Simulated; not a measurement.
# The cost of calculations on AlH3BrCl

AlH3BrCl has 6 atoms, and is taken here as neutral and with spin multiplicity 1. A geometry optimisation at the PBE0/def2-SVP level (83 basis functions) finished in 29 s, on 1 thread of an Arm Neoverse V2. Every run below took under a minute.

Neighbour distances at the start: Al–Cl 2.20 Å, Br–H 1.50 Å, Al–H 1.58 Å. No bond of normal length joins AlH2Cl and HBr, which come within 2.57 Å. Geometry optimisation, run with an electronic-structure code. Settings: def2-SVP (83 functions). PBE0 took 29 s on 1 thread of an Arm Neoverse V2. Result: energy −3277.54477 hartree, dipole 2.26 D.

Neighbour distances at the start: Al–Cl 2.21 Å, Br–H 1.51 Å, Al–H 1.58 Å. No bond of normal length joins AlH2Cl and HBr, which come within 2.57 Å. Geometry optimisation, computed with an electronic-structure code. Settings: def2-SVP (83 functions). PBE took 18 s on 1 thread of an Arm Neoverse V2. Result: energy −3277.38737 hartree, dipole 1.51 D.

The PBE0 run was launched with `dft run input.yaml --threads 1 --pin off --max-ram 2048MiB --backend cpu --events-out ev --progress --plain --runs-dir out`.

Each time is the wall time of a single run on a shared host, where other jobs can slow it. The program was a development build of December 2026, and later builds may differ in speed. Unless noted, its times include a search for a lower state from other starts. Results belong to these settings; their convergence is not shown here.
